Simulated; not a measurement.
# SnSiHClF: results and run times by method

SnSiHClF has 5 atoms, and is taken here with a charge of −1 and with spin multiplicity 3, which need not be its ground state. A run at the r²SCAN-D4/def2-SVPD level (114 basis functions) needed 1.9 s, on 2 threads of an Intel Xeon 6975P-C (Granite Rapids). Every run below took under ten seconds.

Neighbour distances: Sn–Cl 2.68 Å, Sn–Si 2.59 Å, Sn–F 2.24 Å. No bond of normal length joins SnSiClF and H, which come within 1.93 Å. Single points, computed with an electronic-structure code. Settings: unrestricted. Each run used 2 threads of an Intel Xeon 6975P-C (Granite Rapids).

| Method | Basis | Energy (hartree) | Wall time | Notes |
| --- | --- | --- | --- | --- |
| r²SCAN-D4 | def2-SVPD (114 functions) | −1064.19880 | 1.9 s | no search from other starts; core potential |
| HF | STO-3G (51 functions) | −6801.85980 | 2.4 s |  |

No cost ratio is given, since the runs differ in settings. ⟨S²⟩ of the unrestricted determinant reaches 2.30, against 2.00 for a pure spin state.

The r²SCAN-D4/def2-SVPD run was launched with `dft run input.yaml --threads 2 --pin off --max-ram 4350MiB --events-out events.jsonl --progress --plain --runs-dir runs`.

Times are wall-clock times, each measured once on a shared host, where other jobs can slow it. The program was a development build of December 2026, and later builds may differ in speed. Unless noted, its times include a search for a lower state from other starts. The results hold for the settings shown, and need not be converged.
